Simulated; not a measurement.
# What PBEsol and HSE06 cost for Ga32CAs31

The system is a supercell of composition Ga32CAs31 with a charge of +1 per cell. A run at the HSE06 level (64 atoms, 1×1×1 shifted k mesh) took 90 s, on one NVIDIA GB200 GPU and 8 threads of an Arm Neoverse V2. Every run below took under five minutes.

Cell: 64 atoms, edges of 11.320 Å, angles of 90°, 22.67 Å³ per atom. Single point with forces, populations and analysis of states, computed with an electronic-structure code. Settings: plane waves to 420 eV with PAW; a 1×1×1 shifted k mesh; spin-polarised; symmetry off. HSE06 took 90 s on one NVIDIA GB200 GPU and 8 threads of an Arm Neoverse V2. Result: largest force 0.039 eV/Å.

At one k point in this cell, the results of HSE06 may be off.

Starting cell: 64 atoms, edges of 11.320 Å, angles of 90°, 22.67 Å³ per atom. Its atoms' positions may differ from those above. Relaxation of the atoms, run with an electronic-structure code. Further output: populations. Settings: plane waves to 420 eV with PAW; a 1×1×1 shifted k mesh; no spin polarisation; symmetry off. PBEsol took 11 s on one NVIDIA GB300 GPU and 8 threads of an Arm Neoverse V2. Result: gap 0.02 eV.

The HSE06 run was launched with `dft run in.yaml --threads 8 --pin off --max-ram 118750MiB --runs-dir r --events-out ev --progress --plain --backend cuda --devices 0, --max-vram 170GiB`.

Times are wall-clock times, each measured once on a shared host, where other jobs can slow it. Other jobs may have used the GPU too. The program was a development build of December 2026, and later builds may differ in speed. With spin, its times can include a search for a lower state. Gaps lie between the cell's highest filled and lowest empty level on the k mesh. Results belong to these settings; their convergence is not shown here.
